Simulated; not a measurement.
# CH6AlNZn: results and run times by method

CH6AlNZn has 10 atoms, and is taken here as neutral and with spin multiplicity 1. A run at the r²SCAN-D4/def2-SVP level (107 basis functions) finished in 2.2 s, on 2 threads of an Arm Neoverse V1. Every run below took under ten seconds.

Neighbour distances include: Zn–Al 2.86 Å, Zn–N 1.91 Å, Al–N 1.77 Å, C–N 1.47 Å. Single points, run with an electronic-structure code. Hardware for each run: 2 threads of an Arm Neoverse V1.
- r²SCAN-D4 (def2-SVP, 107 functions; no search from other starts): 2.2 s; energy −2117.78635 hartree
- HF (STO-3G, 43 functions): 0.93 s; energy −2090.85200 hartree

No ratio is drawn from the two times, since the runs differ in settings.

The r²SCAN-D4/def2-SVP run was launched with `dft run input.yaml --threads 2 --pin off --max-ram 4350MiB --events-out events.jsonl --progress --plain --runs-dir runs`.

Times are wall-clock times, each measured once on a shared host, where other jobs can slow it. The times of the program are those of a development build of December 2026. Unless noted, its times include a search for a lower state from other starts. The results hold for the settings shown, and need not be converged.
